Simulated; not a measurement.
# How long does CCSD(T) take for C4H2F4?

C4H2F4 (SMILES FC=C(F)C(F)=CF) has 10 atoms, and is taken here as neutral and with spin multiplicity 1. A run at the CCSD(T)/def2-TZVPP level (276 basis functions) took 11 min, on 4 threads of an Arm Neoverse V2.

Neighbour distances: C–F 1.33 Å, C–C 1.33 to 1.45 Å, C–H 1.08 Å. Single points, computed with an electronic-structure code. Each run used 4 threads of an Arm Neoverse V2.

| Method | Basis | Energy (hartree) | Correlation energy (hartree) | HOMO–LUMO gap (eV) | Wall time | Notes |
| --- | --- | --- | --- | --- | --- | --- |
| LDA | def2-TZVPP (276 functions) | −549.24519 | – | 3.87 | 1.5 s |  |
| BLYP-D4 | def2-TZVPP (276 functions) | −553.09973 | – | 3.90 | 2.7 s |  |
| B97M-V | def2-TZVPP (276 functions) | −553.02291 | – | 4.38 | 11 s |  |
| r²SCAN-D4 | def2-TZVPP (276 functions) | −552.91223 | – | 4.25 | 6.5 s | also forces |
| HSE06-D4 | def2-TZVPP (276 functions) | −552.58084 | – | 5.19 | 4.4 s |  |
| PBE0-D4 | def2-TZVPP (276 functions) | −552.60490 | – | 5.96 | 3.9 s |  |
| r²SCAN0-D4 | def2-TZVPP (276 functions) | −552.83452 | – | 6.17 | 7.5 s |  |
| B2PLYP | def2-TZVPP (276 functions) | −552.81552 | – | – | 9.5 s | 8 frozen orbitals |
| MP2 | def2-QZVPP (516 functions) | −552.30300 | −1.73572 | – | 40 s | 8 frozen orbitals |
| RPA@PBE | def2-TZVPP (276 functions) | −552.87937 | −2.43442 | – | 9.0 s | 8 frozen orbitals |
| CCSD(T) | def2-TZVPP (276 functions) | −552.22277 | −1.67960 | – | 11 min | 8 frozen orbitals |

With matching settings and hardware, B2PLYP/def2-TZVPP took about 6.5 times as long as LDA/def2-TZVPP, RPA@PBE/def2-TZVPP about 6.2 times and CCSD(T)/def2-TZVPP about 470 times. No ratio to LDA/def2-TZVPP is drawn for r²SCAN-D4/def2-TZVPP or MP2/def2-QZVPP, since the runs differ in settings.

The CCSD(T)/def2-TZVPP run was launched with `dft run in.yaml --threads 4 --pin off --events-out ev --progress --plain --max-ram 11315MiB`.

Each time is the wall time of a single run on a shared host, where other jobs can slow it. The times of the program are those of a development build of December 2026. Unless noted, its times include a search for a lower state from other starts. The results hold for the settings shown, and need not be converged.
